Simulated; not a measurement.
# C6H5NOSi: results and run times by method

C6H5NOSi (SMILES N#CC1=C(C=O)C=C[SiH2]1) has 14 atoms, and is taken here as neutral and with spin multiplicity 1. A run at the CCSD(T)/def2-SVP level (155 basis functions) took 44 s, on 4 threads of an Arm Neoverse V2.

Neighbour distances include: Si–C 1.88 to 1.91 Å, C–O 1.22 Å, C–N 1.18 Å, C–C 1.36 to 1.49 Å. Single points, computed with an electronic-structure code. Each one ran with 4 threads of an Arm Neoverse V2.
- MP2 (def2-TZVPP, 360 functions; 13 frozen orbitals): 13 s; energy −649.91068 hartree, correlation energy −1.45780 hartree
- CCSD(T) (def2-SVP, 155 functions; 13 frozen orbitals): 44 s; energy −649.23820 hartree, correlation energy −1.29659 hartree

No cost ratio is given, since the runs differ in settings.

Another geometry was used too. Neighbour distances include: Si–C 1.89 to 1.91 Å, C–O 1.20 Å, C–N 1.15 Å, C–C 1.34 to 1.47 Å. Single point, run with an electronic-structure code. Settings: def2-SVP (155 functions); no search from other starts. r²SCAN-D4 took 2.4 s on 4 threads of an Arm Neoverse V2. Result: energy −650.45891 hartree.

The CCSD(T)/def2-SVP run was launched with `dft run input.yaml --threads 4 --pin off --max-ram 7830MiB --events-out events.jsonl --progress --plain --runs-dir runs`.

Each time is the wall time of a single run on a shared host, where other jobs can slow it. The program was a development build of December 2026, and later builds may differ in speed. Unless noted, its times include a search for a lower state from other starts. Results belong to these settings; their convergence is not shown here.
